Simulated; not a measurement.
# What LDA and CCSD(T) cost for C2H4NSn

C2H4NSn (SMILES [CH3][SnH][C]#N) has 8 atoms, and is taken here as neutral and with spin multiplicity 2. A run at the CCSD(T)/def2-TZVPP level (199 basis functions) finished in 2.3 min, on 4 threads of an Intel Xeon at 2.8 GHz. Every run below took under five minutes.

Neighbour distances: Sn–C 2.13 to 2.15 Å, C–N 1.15 Å, Sn–H 1.72 Å, C–H 1.09 Å. Single points, run with an electronic-structure code. Settings: unrestricted; core potential. Each run used 4 threads of an Intel Xeon at 2.8 GHz.

| Method | Basis | Energy (hartree) | Correlation energy (hartree) | Dipole (D) | Wall time | Notes |
| --- | --- | --- | --- | --- | --- | --- |
| LDA | def2-TZVPP (199 functions) | −346.13810 | – | – | 1.1 s |  |
| BLYP-D4 | def2-TZVPP (199 functions) | −347.58512 | – | – | 2.1 s |  |
| B97M-V | def2-TZVPP (199 functions) | −347.66174 | – | – | 6.5 s |  |
| r²SCAN-D4 | def2-TZVPP (199 functions) | −347.67334 | – | 4.77 | 4.3 s | also forces |
| HSE06-D4 | def2-TZVPP (199 functions) | −347.50715 | – | – | 3.2 s |  |
| LC-ωPBE | def2-TZVPP (199 functions) | −347.60705 | – | – | 2.7 s |  |
| PBE0-D4 | def2-TZVPP (199 functions) | −347.51638 | – | – | 2.7 s |  |
| PBE-QIDH | def2-TZVPP (199 functions) | −347.29519 | – | – | 4.6 s | 7 frozen orbitals |
| MP2 | def2-QZVPP (373 functions) | −346.95517 | −1.06254 | – | 18 s | 7 frozen orbitals |
| RPA@PBE | def2-TZVPP (199 functions) | −347.10112 | −1.26706 | – | 4.9 s | 7 frozen orbitals |
| CCSD(T) | def2-TZVPP (199 functions) | −346.75527 | −0.86977 | – | 2.3 min | 7 frozen orbitals |

No ratio to LDA/def2-TZVPP is drawn for the higher levels, because of different settings or searches for a lower state.

The CCSD(T)/def2-TZVPP run was launched with `dft run in.yaml --threads 4 --pin off --events-out ev --progress --plain --max-ram 10444MiB`.

Times are wall-clock times, each measured once on a host shared with other jobs, which makes it rough. The program was a development build of December 2026, and later builds may differ in speed. Unless noted, its times include a search for a lower state from other starts. The results hold for the settings shown, and need not be converged.
